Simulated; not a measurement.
# C3H7NOSi: results and run times by method

C3H7NOSi (SMILES C=C(C=N)O[SiH3]) has 13 atoms, and is taken here as neutral and with spin multiplicity 1. A run at the r²SCAN-D4/def2-SVP level (123 basis functions) finished in 3.3 s, on 2 threads of an Intel Xeon at 2.7 GHz.

Neighbour distances include: Si–O 1.65 Å, C–O 1.33 Å, C–N 1.26 Å, C–C 1.34 to 1.46 Å. Single points, computed with an electronic-structure code. Each run used 2 threads of an Intel Xeon at 2.7 GHz.

| Method | Basis | Energy (hartree) | Wall time | Notes |
| --- | --- | --- | --- | --- |
| r²SCAN-D4 | def2-SVP (123 functions) | −537.53875 | 3.3 s | no search from other starts |
| HF | STO-3G (41 functions) | −529.40349 | 0.53 s |  |

No cost ratio is given, since the runs differ in settings.

The r²SCAN-D4/def2-SVP run was launched with `dft run input.yaml --threads 2 --pin off --max-ram 4350MiB --events-out events.jsonl --progress --plain --runs-dir runs`.

Each time is the wall time of a single run on a shared host, where other jobs can slow it. The program was a development build of December 2026, and later builds may differ in speed. Unless noted, its times include a search for a lower state from other starts. Results belong to these settings; their convergence is not shown here.
